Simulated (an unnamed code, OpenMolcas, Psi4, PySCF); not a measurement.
# Timings for C3H7N: PBE, CCSD(T) and more

C3H7N (SMILES NC1CC1) has 11 atoms, and is taken here as neutral and with spin multiplicity 1. A run at the CCSD(T)/def2-TZVPP level (222 basis functions) finished in 47 s in the unnamed code, on 4 threads of an Arm Neoverse V2.

Neighbour distances: C–N 1.43 Å, C–C 1.50 Å, N–H 1.01 Å, C–H 1.08 to 1.09 Å. Single points, run with the unnamed code. Hardware for each run: 4 threads of an Arm Neoverse V2.

| Method | Basis | Energy (hartree) | Correlation energy (hartree) | HOMO–LUMO gap (eV) | Dipole (D) | Wall time | Notes |
| --- | --- | --- | --- | --- | --- | --- | --- |
| LDA | def2-TZVPP (222 functions) | −171.74786 | – | 5.96 | – | 0.75 s |  |
| BLYP-D4 | def2-TZVPP (222 functions) | −173.23987 | – | 5.77 | – | 1.2 s |  |
| B97M-V | def2-TZVPP (222 functions) | −173.30861 | – | 6.60 | – | 4.6 s |  |
| r²SCAN-D4 | def2-TZVPP (222 functions) | −173.20925 | – | 7.04 | 1.22 | 2.6 s | also forces |
| HSE06-D4 | def2-TZVPP (222 functions) | −173.10127 | – | 7.43 | – | 1.5 s |  |
| PBE0-D4 | def2-TZVPP (222 functions) | −173.11213 | – | 8.20 | – | 1.4 s |  |
| r²SCAN0-D4 | def2-TZVPP (222 functions) | −173.19399 | – | 8.96 | – | 2.5 s |  |
| B2PLYP | def2-TZVPP (222 functions) | −173.15550 | – | – | – | 2.6 s | 4 frozen orbitals |
| MP2 | def2-QZVPP (438 functions) | −172.93482 | −0.77148 | – | – | 12 s | 4 frozen orbitals |
| RPA@PBE | def2-TZVPP (222 functions) | −173.30473 | −1.18418 | – | – | 2.7 s | 4 frozen orbitals |
| CCSD(T) | def2-TZVPP (222 functions) | −172.94403 | −0.78889 | – | – | 47 s | 4 frozen orbitals |

With matching settings and hardware, B2PLYP/def2-TZVPP took about 2.1 times as long as BLYP-D4/def2-TZVPP, RPA@PBE/def2-TZVPP about 2.3 times and CCSD(T)/def2-TZVPP about 39 times. No ratio to BLYP-D4/def2-TZVPP is drawn for r²SCAN-D4/def2-TZVPP or MP2/def2-QZVPP, since the runs differ in settings.

Neighbour distances: C–N 1.43 Å, C–C 1.50 Å, N–H 1.01 Å, C–H 1.08 to 1.09 Å. Single points, run with Psi4 1.11. Settings: 6-31G* (70 functions).

| Method | Energy (hartree) | Correlation energy (hartree) | HOMO–LUMO gap (eV) | Dipole (D) | Hardware | Notes |
| --- | --- | --- | --- | --- | --- | --- |
| PBE | −173.00097 | – | 6.85 | 1.31 | 1 thread, AMD EPYC 9B45 (Zen 5) | also forces |
| r²SCAN | −173.12437 | – | 7.83 | 1.35 | 1 thread, Intel Xeon 6975P-C (Granite Rapids) | also forces |
| HF | −172.08097 | – | 16.70 | 1.41 | 1 thread, Intel Xeon 6975P-C (Granite Rapids) | also forces |
| HSE06 | −173.04447 | – | 8.64 | 1.35 | 1 thread, AMD EPYC 7B13 (Zen 3) | also forces |
| B2PLYP | −173.02210 | – | – | – | 1 thread, Intel Xeon 6975P-C (Granite Rapids) | 4 frozen orbitals; density fitting for correlation |
| MP2 | −172.62830 | −0.54733 | – | – | 1 thread, Intel Xeon 6975P-C (Granite Rapids) | 4 frozen orbitals |
| MP3 | −172.66207 | −0.58110 | – | – | 1 thread, Intel Xeon 6975P-C (Granite Rapids) | 4 frozen orbitals |
| CCSD | −172.67001 | −0.58904 | – | – | 1 thread, Intel Xeon 6975P-C (Granite Rapids) | 4 frozen orbitals |

MP2 gives 93 % of the correlation energy of CCSD.

The geometry is the same as just above. Single points, run with PySCF 2.14.0. Settings: 6-31G* (70 functions). Each one ran with 1 thread of an Arm Neoverse V1.

| Method | Energy (hartree) | Correlation energy (hartree) | HOMO–LUMO gap (eV) | Dipole (D) | Notes |
| --- | --- | --- | --- | --- | --- |
| PBE | −173.00097 | – | 6.85 | 1.31 |  |
| r²SCAN | −173.12436 | – | 7.83 | 1.35 |  |
| PBE0 | −173.03059 | – | 9.44 | 1.35 |  |
| B2PLYP | −173.02216 | – | – | – | 4 frozen orbitals |
| CCSD(T) | −172.68656 | −0.60560 | – | – | 4 frozen orbitals |

The geometry is the same as just above. Single points, run with OpenMolcas 26.06. Settings: 6-31G* (70 functions). Each one ran with 1 thread of an Arm Neoverse V2.

| Method | Energy (hartree) | Correlation energy (hartree) | HOMO–LUMO gap (eV) | Dipole (D) | Notes |
| --- | --- | --- | --- | --- | --- |
| PBE | −173.00097 | – | 6.85 | 1.31 | also forces |
| r²SCAN | −173.12436 | – | 7.83 | 1.35 | also forces |
| HF | −172.08097 | – | 16.70 | 1.41 | also forces |
| B3LYP | −173.23668 | – | 8.78 | 1.32 | also forces |
| B2PLYP | −173.02216 | – | – | – | 4 frozen orbitals |
| MP2 | −172.62830 | −0.54733 | – | – | 4 frozen orbitals |
| CCSD(T) | −172.68656 | −0.60560 | – | – | 4 frozen orbitals |

MP2 gives 90 % of the correlation energy of CCSD(T).

The CCSD(T)/def2-TZVPP run was launched with `dft run in.yaml --threads 4 --pin off --events-out ev --progress --plain --max-ram 10444MiB`.

Times are wall-clock times, each measured once on a host shared with other jobs, which makes it rough. The unnamed code was a development build of December 2026, and later builds may differ in speed. Unless noted, its times include a search for a lower state from other starts. Results belong to these settings; their convergence is not shown here.
